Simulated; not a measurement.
# How long does r²SCAN take for Tl2O3?

The system is a periodic cell of composition Tl2O3. A run at the r²SCAN level (40 atoms, 5×5×5 k mesh) took 4.4 min, on 1 thread of an Arm Neoverse V2.

Cell: 40 atoms, space group Ia-3, edges of 9.195 Å, angles of 109.5°, 14.96 Å³ per atom. Single points with forces and stress, computed with an electronic-structure code. Settings: no spin polarisation.

| Method | Basis | k mesh | Gap (eV) | Pressure (GPa) | Largest force (eV/Å) | Wall time | Hardware | Notes |
| --- | --- | --- | --- | --- | --- | --- | --- | --- |
| PBE | PAW, 420 eV | 4×4×4 | none | 5.0 | 0.058 | 9.7 s | 4 threads, Intel Xeon 6975P-C (Granite Rapids) |  |
| r²SCAN | PAW, 500 eV | 5×5×5 | none | −0.4 | 0.010 | 4.4 min | 1 thread, Arm Neoverse V2 | also populations and field gradients |

No cost ratio is given, since the runs differ in hardware and settings.

The r²SCAN run was launched with `dft run input.yaml --threads 1 --pin off --max-ram 3072MiB --backend cpu --events-out ev --progress --plain --runs-dir out`.

Times are wall-clock times, each measured once on a shared host, where other jobs can slow it. The times of the program are those of a development build of December 2026. Results belong to these settings; their convergence is not shown here.
